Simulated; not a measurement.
# MgSiH2 at 10 levels of theory: results, times and hardware

MgSiH2 has 4 atoms, and is taken here with a charge of +1 and with spin multiplicity 4, which need not be its ground state. A run at the CCSD(T)/def2-QZVPP level (193 basis functions) needed 20 s, on 4 threads of an Intel Xeon Platinum 8488C (Sapphire Rapids).

Neighbour distances: Mg–Si 2.50 Å, Si–H 1.50 Å, Mg–H 1.70 Å. Single points, computed with an electronic-structure code. Settings: unrestricted.

| Method | Basis | Energy (hartree) | Correlation energy (hartree) | Wall time | Hardware | Notes |
| --- | --- | --- | --- | --- | --- | --- |
| BLYP | def2-QZVPP (193 functions) | −490.36518 | – | 7.0 s | 1 thread, Intel Xeon Platinum 8488C (Sapphire Rapids) |  |
| PBE | def2-QZVPP (193 functions) | −490.08318 | – | 6.0 s | 1 thread, Intel Xeon Platinum 8488C (Sapphire Rapids) |  |
| B97M-V | def2-QZVPP (193 functions) | −490.23589 | – | 32 s | 1 thread, Intel Xeon Platinum 8488C (Sapphire Rapids) |  |
| r²SCAN | def2-QZVPP (193 functions) | −490.30385 | – | 37 s | 1 thread, Intel Xeon Platinum 8488C (Sapphire Rapids) |  |
| HF | def2-TZVPP (102 functions) | −489.31430 | – | 3.7 s | 1 thread, AMD EPYC 7R13 (Zen 3) |  |
| B3LYP | def2-QZVPP (193 functions) | −490.39414 | – | 8.5 s | 1 thread, Intel Xeon Platinum 8488C (Sapphire Rapids) |  |
| PBE0 | def2-QZVPP (193 functions) | −490.12217 | – | 5.5 s | 1 thread, Intel Xeon Platinum 8488C (Sapphire Rapids) |  |
| ωB97M-V | def2-QZVPP (193 functions) | −490.29404 | – | 16 s | 1 thread, Intel Xeon Platinum 8488C (Sapphire Rapids) |  |
| B2PLYP | def2-QZVPP (193 functions) | −490.10797 | – | 13 s | 1 thread, Intel Xeon Platinum 8488C (Sapphire Rapids) | 10 frozen orbitals |
| CCSD(T) | def2-TZVPP (102 functions) | −489.44478 | −0.13047 | 4.1 s | 1 × NVIDIA H100 + 2 threads, AMD EPYC 7R13 (Zen 3) | 10 frozen orbitals |
| CCSD(T) | def2-QZVPP (193 functions) | −489.46791 | −0.13594 | 20 s | 4 threads, Intel Xeon Platinum 8488C (Sapphire Rapids) | 10 frozen orbitals |

No ratio to PBE/def2-QZVPP is drawn for the higher levels, because of different hardware or settings or searches for a lower state. The T1 diagnostic reaches 0.052, so coupled cluster is less dependable here than usual. A busy host probably lengthened the run of CCSD(T)/def2-TZVPP.

The CCSD(T)/def2-QZVPP run was launched with `dft run in.yaml --threads 4 --pin off --events-out ev --progress --plain --max-ram 9574MiB`.

Times are wall-clock times, each measured once on a shared host, where other jobs can slow it. Other jobs may have used the GPU too. The times of the program are those of a development build of December 2026. Unless noted, its times include a search for a lower state from other starts. The results hold for the settings shown, and need not be converged.
